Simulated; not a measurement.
# C2H8SSi at 2 levels of theory: results, times and hardware

C2H8SSi (SMILES CSC[SiH3]) has 12 atoms, and is taken here as neutral and with spin multiplicity 3, which need not be its ground state. A run at the r²SCAN50-D3(BJ)/def2-SVP level (104 basis functions) needed 15 s, on 4 threads of an Arm Neoverse V2. Every run below took under a minute.

Neighbour distances: C–S 1.80 Å, Si–C 1.88 Å, Si–H 1.48 to 1.49 Å, C–H 1.09 to 1.10 Å. Single points, computed with an electronic-structure code. Each run used 4 threads of an Arm Neoverse V2.

| Method | Basis | Energy (hartree) | Wall time | Notes |
| --- | --- | --- | --- | --- |
| wPBEh | aug-cc-pVTZ (376 functions) | −768.25717 | 47 s | unrestricted |
| r²SCAN50-D3(BJ) | def2-SVP (104 functions) | −768.09585 | 15 s | restricted open-shell |

No ratio is drawn from the two times, since the runs differ in settings.

The r²SCAN50-D3(BJ)/def2-SVP run was launched with `dft run in.yaml --threads 4 --pin off --events-out ev --progress --plain --max-ram 10444MiB`.

Each time is the wall time of a single run on a shared host, where other jobs can slow it. The times of the program are those of a development build of December 2026. Unless noted, its times include a search for a lower state from other starts. The results hold for the settings shown, and need not be converged.
